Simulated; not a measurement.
The cost of calculations on C5H3

C5H3 (SMILES [CH]=C=C1C=C1) has 8 atoms, and is taken here as neutral and with spin multiplicity 2. A run at the CCSD(T)/def2-SVP level (85 basis functions) finished in 28 s, on 2 threads of an Intel Xeon at 2.5 GHz (Skylake/Cascade Lake). Every run below took under a minute.

Neighbour distances: C–C 1.24 to 1.45 Å, C–H 1.07 to 1.09 Å. Single points, computed with an electronic-structure code. Settings: unrestricted. Hardware for each run: 2 threads of an Intel Xeon at 2.5 GHz (Skylake/Cascade Lake).

Method   Basis                       Energy (hartree)  Correlation energy (hartree)  Wall time  Notes
MP2      def2-TZVPP (197 functions)  −191.66468        −0.71904                      27 s       5 frozen orbitals
CCSD(T)  def2-SVP (85 functions)     −191.40149        −0.66718                      28 s       5 frozen orbitals

No cost ratio is given, since the runs differ in settings. ⟨S²⟩ of the unrestricted determinant reaches 1.00, against 0.75 for a pure spin state.

Another geometry was used too. Neighbour distances: C–C 1.22 to 1.46 Å, C–H 1.05 to 1.06 Å. Single point, run with an electronic-structure code. Settings: def2-SVP (85 functions); unrestricted; no search from other starts. r²SCAN-D4 took 4.2 s on 2 threads of an Intel Xeon at 2.5 GHz (Skylake/Cascade Lake). Result: energy −191.85356 hartree.

The CCSD(T)/def2-SVP run was launched with:
    dft run input.yaml --threads 2 --pin off --max-ram 4350MiB --events-out events.jsonl --progress --plain --runs-dir runs

Each time is the wall time of a single run on a host shared with other jobs, which makes it rough. The times of the program are those of a development build of December 2026. Unless noted, its times include a search for a lower state from other starts. The results hold for the settings shown, and need not be converged.
